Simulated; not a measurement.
# What PBEsol and HSE06 cost for Hf32BiO63

The system is a supercell of composition Hf32BiO63 with a charge of −1 per cell. A relaxation of the atoms at the HSE06 level (96 atoms, 1×1×1 shifted k mesh) took 98 s, on one NVIDIA GB200 GPU and 8 threads of an Arm Neoverse V2. Every run below took under five minutes.

Starting cell: 96 atoms, edges of 10.457, 10.035 and 10.083 Å, angles of 90°, 11.02 Å³ per atom. Relaxation of the atoms, computed with an electronic-structure code. Further output: populations and analysis of states. Settings: plane waves to 420 eV with PAW; a 1×1×1 shifted k mesh; no spin polarisation; symmetry off. HSE06 took 98 s on one NVIDIA GB200 GPU and 8 threads of an Arm Neoverse V2. Result: gap 2.77 eV.

Another structure of this composition, at the start: 96 atoms, edges of 10.192, 10.353 and 10.541 Å, angles of 90°, 99.6° and 90°, 11.42 Å³ per atom. Relaxation of the atoms, run with an electronic-structure code. Further output: populations. Settings: plane waves to 420 eV with PAW; a 1×1×1 shifted k mesh; no spin polarisation; symmetry off. PBEsol took 18 s on one NVIDIA GB200 GPU and 8 threads of an Arm Neoverse V2. Result: gap 1.42 eV.

The HSE06 run was launched with `dft run in.yaml --threads 8 --pin off --max-ram 118750MiB --runs-dir r --events-out ev --progress --plain --backend cuda --devices 0, --max-vram 170GiB`.

Times are wall-clock times, each measured once on a shared host, where other jobs can slow it. Other jobs may have used the GPU too. The times of the program are those of a development build of December 2026. Gaps lie between the cell's highest filled and lowest empty level on the k mesh. The results hold for the settings shown, and need not be converged.
